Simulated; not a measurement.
# Timings for GeSiHS: PBE, CCSDT(Q) and more

GeSiHS has 4 atoms, and is taken here with a charge of +1 and with spin multiplicity 1. A run at the CCSDT(Q)/cc-pVDZ level (68 basis functions) needed 9.5 s, on 1 thread of an AMD EPYC 9B45 (Zen 5). Every run below took under ten seconds.

Neighbour distances: Ge–S 2.34 Å, Ge–Si 2.29 Å, Si–S 2.13 Å, Ge–H 1.54 Å. Single points, computed with an electronic-structure code. Hardware for each run: 1 thread of an AMD EPYC 9B45 (Zen 5).

| Method | Basis | Energy (hartree) | Correlation energy (hartree) | HOMO–LUMO gap (eV) | Wall time | Notes |
| --- | --- | --- | --- | --- | --- | --- |
| BLYP | cc-pVDZ (68 functions) | −2765.03744 | – | – | 0.78 s |  |
| PBE | cc-pVDZ (68 functions) | −2764.34586 | – | 2.00 | 0.81 s |  |
| r²SCAN | cc-pVDZ (68 functions) | −2764.90060 | – | – | 1.4 s |  |
| HF | cc-pVDZ (68 functions) | −2762.10100 | – | – | 2.1 s | unrestricted |
| HSE06 | cc-pVDZ (68 functions) | −2764.43540 | – | – | 1.1 s |  |
| PBE0 | cc-pVDZ (68 functions) | −2764.44758 | – | 3.71 | 1.1 s |  |
| ωB97M-V | cc-pVDZ (68 functions) | −2764.82077 | – | 7.69 | 3.8 s |  |
| B2PLYP | cc-pVDZ (68 functions) | −2764.29109 | – | – | 1.5 s | 24 frozen orbitals |
| MP2 | 6-31G (57 functions) | −2761.81828 | −0.15621 | – | 0.51 s | 24 frozen orbitals; density fitting; also forces |
| RPA@PBE | cc-pVDZ (68 functions) | −2762.56194 | −0.49932 | – | 1.1 s | 24 frozen orbitals |
| CCSD(T) | cc-pVDZ (68 functions) | −2762.43515 | −0.33415 | – | 0.96 s | 24 frozen orbitals |
| BCCD(T) | cc-pVDZ (68 functions) | −2762.43525 | −0.33425 | – | 1.2 s | 24 frozen orbitals |
| CCSDT(Q) | cc-pVDZ (68 functions) | −2762.43811 | −0.33711 | – | 9.5 s | 24 frozen orbitals |

On like hardware and at like settings, RPA@PBE/cc-pVDZ took about 0.79 times as long as r²SCAN/cc-pVDZ, BCCD(T)/cc-pVDZ about 0.83 times and CCSDT(Q)/cc-pVDZ about 6.6 times. A ratio under one can come from fewer iterations or a quieter host. No ratio to r²SCAN/cc-pVDZ is drawn for MP2/6-31G or CCSD(T)/cc-pVDZ, because of different settings or a very short run. CCSDT(Q)/cc-pVDZ lies 2.96 millihartree below CCSD(T)/cc-pVDZ.

The CCSDT(Q)/cc-pVDZ run was launched with `dft run in.yaml --threads 1 --pin off --events-out ev --progress --plain --max-ram 2393MiB`.

Each time is the wall time of a single run on a host shared with other jobs, which makes it rough. The program was a development build of December 2026, and later builds may differ in speed. Unless noted, its times include a search for a lower state from other starts. Results belong to these settings; their convergence is not shown here.
